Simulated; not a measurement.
# The cost of calculations on CsTa2S4

The system is a crystal of composition CsTa2S4. A run at the r²SCAN level (7 atoms, 12×12×4 k mesh) needed 11 min, on 1 thread of an AMD EPYC (Zen 3).

Cell: 7 atoms, space group P-6m2, edges of 3.411, 3.411 and 14.663 Å, angles of 90°, 90° and 120°, 21.10 Å³ per atom. Single points with forces, stress, bands on a path, DOS, Bader charges, populations and fields on a grid, computed with an electronic-structure code. Settings: a 12×12×4 k mesh; no spin polarisation. Hardware for each run: 1 thread of an AMD EPYC (Zen 3).

| Method | Basis | Gap (eV) | Pressure (GPa) | Largest force (eV/Å) | Wall time |
| --- | --- | --- | --- | --- | --- |
| PBE-D3(BJ) | PAW, 420 eV | none | 0.0 | 0.009 | 7.3 min |
| r²SCAN | PAW, 500 eV | none | 2.1 | 0.189 | 11 min |

No cost ratio is given, since the runs differ in settings.

The r²SCAN run was launched with `dft run input.yaml --threads 1 --pin off --max-ram 2560MiB --backend cpu --events-out ev --progress --plain --runs-dir out`.

Each time is the wall time of a single run on a shared host, where other jobs can slow it. The times of the program are those of a development build of December 2026. Results belong to these settings; their convergence is not shown here.
